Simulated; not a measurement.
# The cost of calculations on GaPNH

GaPNH has 4 atoms, and is taken here as neutral and with spin multiplicity 5, which need not be its ground state. A run at the CCSDT(Q)/cc-pVDZ level (64 basis functions) finished in 3.3 min, on 1 thread of an Arm Neoverse V2. Every run below took under five minutes.

Neighbour distances: Ga–N 1.82 Å, P–N 1.53 Å, Ga–H 1.58 Å. Single points, computed with an electronic-structure code. Settings: cc-pVDZ (64 functions); unrestricted. Hardware for each run: 1 thread of an Arm Neoverse V2.

| Method | Energy (hartree) | Correlation energy (hartree) | Wall time | Notes |
| --- | --- | --- | --- | --- |
| LDA | −2316.56098 | – | 3.1 s |  |
| PBE | −2320.79805 | – | 6.5 s |  |
| r²SCAN | −2321.25096 | – | 15 s |  |
| HF | −2318.84531 | – | 6.0 s |  |
| B3LYP | −2321.37928 | – | 6.5 s |  |
| PBE0 | −2320.86949 | – | 7.0 s |  |
| ωB97M-V | −2321.16553 | – | 31 s |  |
| B2PLYP | −2320.70995 | – | 11 s | 20 frozen orbitals |
| RPA@PBE | −2319.25830 | −0.48283 | 8.5 s | 20 frozen orbitals |
| CCSD(T) | −2319.13261 | −0.28730 | 24 s | 20 frozen orbitals |
| CCSDT(Q) | −2319.13525 | −0.28993 | 3.3 min | 20 frozen orbitals |

No ratio to PBE is drawn for the higher levels, because of searches for a lower state. CCSDT(Q) lies 2.64 millihartree below CCSD(T).

The CCSDT(Q) run was launched with `dft run in.yaml --threads 1 --pin off --events-out ev --progress --plain --max-ram 2393MiB`.

Each time is the wall time of a single run on a shared host, where other jobs can slow it. The times of the program are those of a development build of December 2026. Unless noted, its times include a search for a lower state from other starts. Results belong to these settings; their convergence is not shown here.
